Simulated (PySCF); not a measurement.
# What r²SCAN and B3LYP cost for OsH3O5

OsH3O5 has 9 atoms, and is taken here with a charge of +1 and with spin multiplicity 1. A run at the B3LYP level (117 basis functions) took 7.8 s in PySCF, on 2 threads of an Arm Neoverse V2, building on an earlier run.

Neighbour distances: Os–O 1.74 to 1.87 Å, O–H 0.99 Å. Single points with forces, computed with PySCF 2.14.0. Settings: Os def2-SVP with ECP60, O def2-SVP, H def2-SVP (117 functions); density fitting; started from an earlier run. Each run used 2 threads of an Arm Neoverse V2.
- M06-L: 13 s; energy −467.96802 hartree, HOMO–LUMO gap 2.97 eV
- r²SCAN: 13 s; energy −467.84394 hartree, HOMO–LUMO gap 3.00 eV
- B3LYP: 7.8 s; energy −467.96019 hartree, HOMO–LUMO gap 4.61 eV
- CAM-B3LYP: 9.8 s; energy −467.72318 hartree, HOMO–LUMO gap 7.29 eV

No ratio to M06-L is drawn for B3LYP or CAM-B3LYP, because of a start from an earlier run.

The B3LYP run was launched with `OMP_NUM_THREADS=2 python run.py`.

Each time is the wall time of a single run on a shared host, where other jobs can slow it. The results hold for the settings shown, and need not be converged.
